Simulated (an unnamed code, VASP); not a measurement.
How long does r²SCAN take for K2PtO6?

The system is a crystal of composition K2PtO6. A relaxation of cell and atoms at the r²SCAN+rVV10 level (9 atoms, 6×6×6 k mesh) needed 53 s in the unnamed code, on 4 threads of an Intel Xeon at 2.7 GHz.

Starting cell: 9 atoms, space group P-3m1, edges of 5.947, 5.947 and 3.971 Å, angles of 90°, 90° and 120°, 13.51 Å³ per atom. Relaxation of cell and atoms, computed with the unnamed code. Settings: plane waves to 500 eV with PAW; a 6×6×6 k mesh; no spin polarisation. r²SCAN+rVV10 took 53 s on 4 threads of an Intel Xeon at 2.7 GHz. Result: relaxed volume 13.25 Å³/atom, gap 0.03 eV.

The cell is the same as at the start above. Single point with forces and stress, computed with VASP 6.6.1. Settings: plane waves to 600 eV with PAW (K_sv, O, Pt); a 6×6×6 k mesh; no spin polarisation; PBEsol. Result: no gap, pressure 0.5 GPa, largest force 0.133 eV/Å.

The r²SCAN+rVV10 run was launched with:
    dft run input.yaml --threads 4 --pin off --max-ram 4608MiB --backend cpu --events-out ev --progress --plain --runs-dir out

Times are wall-clock times, each measured once on a host shared with other jobs, which makes it rough. The times of the unnamed code are those of a development build of December 2026. Gaps are read on the k mesh, which can miss the band edges. Results belong to these settings; their convergence is not shown here.
